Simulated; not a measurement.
# How long does RPA@PBE take for Ge2Te3?

Ge2Te3 has 5 atoms, and is taken here with a charge of −1 and with spin multiplicity 2. A run at the RPA@PBE/def2-TZVPD level (285 basis functions) took 42 s, on 4 threads of an Arm Neoverse V1, building on an earlier run. Every run below took under five minutes.

Neighbour distances: Ge–Te 2.49 to 2.66 Å. Single points, run with an electronic-structure code. Settings: def2-TZVPD (285 functions); unrestricted; no search from other starts; core potential; started from an earlier run. Each one ran with 4 threads of an Arm Neoverse V1.

| Method | Energy (hartree) | Correlation energy (hartree) | Wall time | Notes |
| --- | --- | --- | --- | --- |
| PBE-D4 | −4957.68372 | – | 14 s | also forces |
| revPBE-D4 | −4958.14708 | – | 13 s |  |
| r²SCAN-D4 | −4958.60312 | – | 26 s |  |
| PBE0-D4 | −4957.81787 | – | 40 s |  |
| PBE-QIDH | −4956.64498 | – | 75 s | 30 frozen orbitals |
| MP2 | −4953.76457 | −1.83813 | 59 s | 30 frozen orbitals |
| RPA@PBE | −4954.26477 | −2.45247 | 42 s | 30 frozen orbitals |

No ratio to PBE-D4 is drawn for the higher levels, since the runs differ in settings.

The RPA@PBE run was launched with `dft run in.yaml --threads 4 --pin off --events-out ev --progress --plain --max-ram 4787MiB`.

Times are wall-clock times, each measured once on a shared host, where other jobs can slow it. The program was a development build of December 2026, and later builds may differ in speed. Results belong to these settings; their convergence is not shown here.
